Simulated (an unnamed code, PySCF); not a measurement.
# How long does CCSD(T) take for C4H9BF2?

C4H9BF2 (SMILES CCC(C)B(F)F) has 16 atoms, and is taken here as neutral and with spin multiplicity 1. A run at the CCSD(T)/def2-SVP level (143 basis functions) took 32 s in the unnamed code, on 4 threads of an Arm Neoverse V1.

Neighbour distances: B–F 1.33 Å, C–C 1.53 to 1.55 Å, B–C 1.57 Å, C–H 1.10 to 1.11 Å. Single points, run with the unnamed code. Each one ran with 4 threads of an Arm Neoverse V1.
- MP2 (def2-TZVPP, 343 functions; 7 frozen orbitals): 7.8 s; energy −381.86529 hartree, correlation energy −1.29231 hartree
- CCSD(T) (def2-SVP, 143 functions; 7 frozen orbitals): 32 s; energy −381.24161 hartree, correlation energy −1.11493 hartree

No cost ratio is given, since the runs differ in settings.

Another geometry was used too. Neighbour distances: B–F 1.32 Å, C–C 1.52 to 1.54 Å, B–C 1.59 Å, C–H 1.09 to 1.10 Å. TDDFT calculation with polarisability and fields on a grid, run with PySCF 2.14.0 (with in-house routines). Settings: def2-SVPD (218 functions); density fitting; PBE0 (6 singlets and 2 triplets). Result: lowest singlet excitation 7.69 eV, HOMO–LUMO gap 9.17 eV.

Another geometry was used too. Neighbour distances: B–F 1.32 Å, C–C 1.52 to 1.54 Å, B–C 1.59 Å, C–H 1.09 Å. Single point, run with the unnamed code. Settings: def2-SVP (143 functions); no search from other starts. r²SCAN-D4 took 1.8 s on 4 threads of an Arm Neoverse V1. Result: energy −382.02649 hartree.

The CCSD(T)/def2-SVP run was launched with `dft run input.yaml --threads 4 --pin off --max-ram 7830MiB --events-out events.jsonl --progress --plain --runs-dir runs`.

Times are wall-clock times, each measured once on a shared host, where other jobs can slow it. The unnamed code was a development build of December 2026, and later builds may differ in speed. Unless noted, its times include a search for a lower state from other starts. The results hold for the settings shown, and need not be converged.
